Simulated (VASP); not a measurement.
# The cost of calculations on Ni3GaC

The system is a crystal of composition Ni3GaC. A relaxation of cell and atoms at the r²SCAN level (5 atoms, 6×6×6 k mesh) finished in 6.8 min in VASP, with 1 MPI rank on an Intel Xeon.

Starting cell: 5 atoms, space group Pm-3m, edges of 3.776 Å, angles of 90°, 10.76 Å³ per atom. Relaxations of cell and atoms, computed with VASP 6.6.1. Further output: populations. Settings: a 6×6×6 k mesh; spin-polarised. Hardware for each run: 1 MPI rank on an Intel Xeon.
- LDA (plane waves to 600 eV with PAW (C, Ga_d, Ni)): 2.0 min; relaxed volume 10.14 Å³/atom, no gap
- PBE-D4 (plane waves to 600 eV with PAW (C, Ga_d, Ni)): 2.3 min; relaxed volume 10.53 Å³/atom, no gap
- r²SCAN (plane waves to 660 eV with PAW (C, Ga_d, Ni)): 6.8 min; relaxed volume 10.54 Å³/atom, no gap

No ratio to PBE-D4 is drawn for r²SCAN, since the runs differ in settings. The time of r²SCAN includes a first relaxation with PBE, which took 97 s.

Each step of the r²SCAN run was launched with `mpirun -np 1 vasp_std > vasp.out`.

Each time is the wall time of a single run on a shared host, where other jobs can slow it. The results hold for the settings shown, and need not be converged.
